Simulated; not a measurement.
# Timings for FeGa26As27: PBE, HSE06 and more

The system is a supercell of composition FeGa26As27. A run at the HSE06 level (54 atoms, 1×1×1 shifted k mesh) needed 1.8 min, on one NVIDIA H100 GPU and 4 threads of an AMD EPYC 7R13 (Zen 3), building on an earlier run. Every run below took under five minutes.

Cell: 54 atoms, edges of 12.017 Å, angles of 60°, 22.72 Å³ per atom. Single points with forces, computed with an electronic-structure code. Settings: spin-polarised; total moment held. Each run used one NVIDIA H100 GPU and 4 threads of an AMD EPYC 7R13 (Zen 3).
- PBE (plane waves to 420 eV with PAW (an earlier set); 2×2×2 shifted mesh; started from an earlier run; also populations, field gradients and analysis of states): 24 s; gap 0.26 eV, largest force 0.014 eV/Å, net moment 1.00 μB
- r²SCAN (plane waves to 500 eV with PAW (an earlier set); 2×2×2 shifted mesh): 28 s; gap 0.23 eV, largest force 0.466 eV/Å, net moment 1.00 μB
- HSE06 (plane waves to 420 eV with PAW (an earlier set); 1×1×1 shifted mesh; started from an earlier run; also populations, field gradients and analysis of states): 1.8 min; largest force 0.994 eV/Å

No ratio to PBE is drawn for r²SCAN or HSE06, since the runs differ in settings. At one k point in this cell, the results of HSE06 may be off.

Each time is the wall time of a single run on a host shared with other jobs, which makes it rough. Other jobs may have used the GPU too. The program was a development build of December 2026, and later builds may differ in speed. With spin, its times can include a search for a lower state. Gaps lie between the cell's highest filled and lowest empty level on the k mesh. Some runs may not have reached the lowest state. The results hold for the settings shown, and need not be converged.
